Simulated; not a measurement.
# What PBE and HSE06 cost for In2Ge2O7

The system is a crystal of composition In2Ge2O7. A run at the HSE06 level (11 atoms, 4×4×4 k mesh) needed 62 s, on one NVIDIA H100 GPU and 2 threads of an AMD EPYC 7R13 (Zen 3). Every run below took under five minutes.

Cell: 11 atoms, space group C2/m, edges of 5.540, 5.540 and 4.944 Å, angles of 97.5°, 97.5° and 105.6°, 12.97 Å³ per atom. Single points with forces, stress and bands on a path, computed with an electronic-structure code. Settings: no spin polarisation. Each run used one NVIDIA H100 GPU and 2 threads of an AMD EPYC 7R13 (Zen 3).

| Method | Basis | k mesh | Gap (eV) | Pressure (GPa) | Largest force (eV/Å) | Wall time | Notes |
| --- | --- | --- | --- | --- | --- | --- | --- |
| PBE | PAW, 420 eV | 6×6×6 | 2.13 | 6.6 | 0.364 | 8.4 s | also fields on a grid |
| r²SCAN | PAW, 500 eV | 6×6×6 | 2.75 | 0.0 | 0.001 | 5.0 s |  |
| HSE06 | PAW, 420 eV | 4×4×4 | 3.87 | −0.4 | 0.071 | 62 s |  |
| PBE0 | PAW, 420 eV | 4×4×4 | 4.58 | −0.6 | 0.071 | 77 s | also fields on a grid |

No ratio to PBE is drawn for r²SCAN, HSE06 or PBE0, since the runs differ in settings.

Starting cell: 11 atoms, space group C2/m, edges of 5.617, 5.617 and 5.010 Å, angles of 97.5°, 97.5° and 105.9°, 13.48 Å³ per atom. Relaxations of cell and atoms, run with an electronic-structure code. Settings: a 4×4×6 k mesh; no spin polarisation. Hardware for each run: one NVIDIA H100 GPU and 2 threads of an AMD EPYC 7R13 (Zen 3).

| Method | Basis | Relaxed volume (Å³/atom) | Gap (eV) | Wall time | Notes |
| --- | --- | --- | --- | --- | --- |
| PBEsol | PAW, 420 eV | 13.01 | 1.99 | 33 s |  |
| r²SCAN | PAW, 500 eV | 12.97 | 2.75 | 53 s | also fields on a grid |

No ratio is drawn from the two times, since the runs differ in settings.

Times are wall-clock times, each measured once on a shared host, where other jobs can slow it. Other jobs may have used the GPU too. The times of the program are those of a development build of December 2026. Gaps are read on the k mesh, which can miss the band edges. The results hold for the settings shown, and need not be converged.
